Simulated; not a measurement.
What PBEsol and HSE06 cost for Zn47O49

The system is a supercell of composition Zn47O49 with a charge of +3 per cell. A run at the HSE06 level (96 atoms, 1×1×1 shifted k mesh) needed 1.7 min, on one NVIDIA GB200 GPU and 8 threads of an Arm Neoverse V2. Every run below took under five minutes.

Cell: 96 atoms, edges of 9.690, 11.189 and 10.429 Å, angles of 90°, 11.78 Å³ per atom. Single point with forces, populations and analysis of states, computed with an electronic-structure code. Settings: plane waves to 420 eV with PAW; a 1×1×1 shifted k mesh; spin-polarised; symmetry off. HSE06 took 1.7 min on one NVIDIA GB200 GPU and 8 threads of an Arm Neoverse V2. Result: gap 0.31 eV, largest force 1.583 eV/Å, net moment 1.00 μB.

At one k point in this cell, the results of HSE06 may be off. The forces show that the atoms are well away from equilibrium.

Starting cell: 96 atoms, edges of 9.690, 11.189 and 10.429 Å, angles of 90°, 11.78 Å³ per atom. Its atoms' positions may differ from those above. Relaxation of the atoms, computed with an electronic-structure code. Further output: populations. Settings: plane waves to 420 eV with PAW; a 1×1×1 shifted k mesh; spin-polarised; symmetry off. PBEsol took 26 s on one NVIDIA GB200 GPU and 8 threads of an Arm Neoverse V2. Result: gap 0.05 eV, net moment 1.12 μB.

The HSE06 run was launched with:
    dft run in.yaml --threads 8 --pin off --max-ram 118750MiB --runs-dir r --events-out ev --progress --plain --backend cuda --devices 0, --max-vram 170GiB

Each time is the wall time of a single run on a host shared with other jobs, which makes it rough. Other jobs may have used the GPU too. The program was a development build of December 2026, and later builds may differ in speed. With spin, its times can include a search for a lower state. Gaps lie between the cell's highest filled and lowest empty level on the k mesh. Some runs may not have reached the lowest state. Results belong to these settings; their convergence is not shown here.
